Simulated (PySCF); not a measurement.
GdH18O9: results and run times by method

GdH18O9 has 28 atoms, and is taken here with a charge of +3 and with spin multiplicity 1. A run at the TPSSh level (249 basis functions) finished in 3.4 min in PySCF, on 4 threads of an AMD EPYC (Zen 3), building on an earlier run. Every run below took under five minutes.

Neighbour distances: Gd–O 2.47 to 2.54 Å, O–H 0.98 Å. Single points with forces, computed with PySCF 2.14.0. Settings: Gd lcecp-1-SVP with ECP53, O def2-SVP, H def2-SVP (249 functions); density fitting; 7 f electrons in the core, outside the multiplicity; started from an earlier run. Each run used 4 threads of an AMD EPYC (Zen 3).

Method  Energy (hartree)  HOMO–LUMO gap (eV)  Wall time
BLYP    −722.36164        6.31                79 s
revPBE  −722.35138        6.48                60 s
r²SCAN  −722.23739        7.45                1.8 min
TPSSh   −722.51993        7.91                3.4 min

No ratio to BLYP is drawn for r²SCAN or TPSSh, because of a start from an earlier run.

The TPSSh run was launched with:
    OMP_NUM_THREADS=4 python run.py

Times are wall-clock times, each measured once on a host shared with other jobs, which makes it rough. Results belong to these settings; their convergence is not shown here.
